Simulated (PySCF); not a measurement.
# What PBE and CCSD(T) cost for SnHSF3

SnHSF3 has 6 atoms, and is taken here as neutral and with spin multiplicity 1. A run at the CCSD(T)/def2-SVP level (91 basis functions) finished in 55 s in PySCF, on 2 threads of an Arm Neoverse V1. Every run below took under five minutes.

Neighbour distances: Sn–S 2.34 Å, Sn–F 1.89 Å, S–H 1.35 Å. Single points, computed with PySCF 2.14.0. Settings: density fitting; core potential. Hardware for each run: 2 threads of an Arm Neoverse V1.

| Method | Basis | Energy (hartree) | Correlation energy (hartree) | HOMO–LUMO gap (eV) | Dipole (D) | Wall time | Notes |
| --- | --- | --- | --- | --- | --- | --- | --- |
| PBE-D4 | def2-TZVPP (199 functions) | −912.45179 | – | 3.79 | 3.00 | 19 s |  |
| SVWN5 | def2-TZVPP (199 functions) | −909.31417 | – | 3.59 | 3.17 | 16 s |  |
| r²SCAN-D4 | def2-TZVPP (199 functions) | −912.83620 | – | 4.33 | 3.06 | 37 s |  |
| B3LYP-D4 | def2-TZVPP (199 functions) | −912.99440 | – | 5.48 | 3.20 | 17 s |  |
| PBE0-D4 | def2-TZVPP (199 functions) | −912.48328 | – | 6.08 | 3.16 | 16 s |  |
| ωB97M-V | def2-TZVPP (199 functions) | −912.76164 | – | 10.40 | 3.17 | 67 s |  |
| B2PLYP | def2-TZVPP (199 functions) | −912.41042 | – | – | – | 17 s | 12 frozen orbitals |
| MP2 | def2-TZVPP (199 functions) | −911.29397 | −1.24070 | – | – | 6.0 s | 12 frozen orbitals |
| CCSD(T) | def2-SVP (91 functions) | −910.33807 | −0.83482 | – | – | 55 s | 12 frozen orbitals |

With matching settings and hardware, ωB97M-V/def2-TZVPP took about 3.5 times as long as PBE-D4/def2-TZVPP, B2PLYP/def2-TZVPP about 0.88 times and MP2/def2-TZVPP about 0.31 times. A ratio under one can come from fewer iterations or a quieter host. No ratio to PBE-D4/def2-TZVPP is drawn for CCSD(T)/def2-SVP, since the runs differ in settings.

The CCSD(T)/def2-SVP run was launched with `python input.py`.

Each time is the wall time of a single run on a host shared with other jobs, which makes it rough. The results hold for the settings shown, and need not be converged.
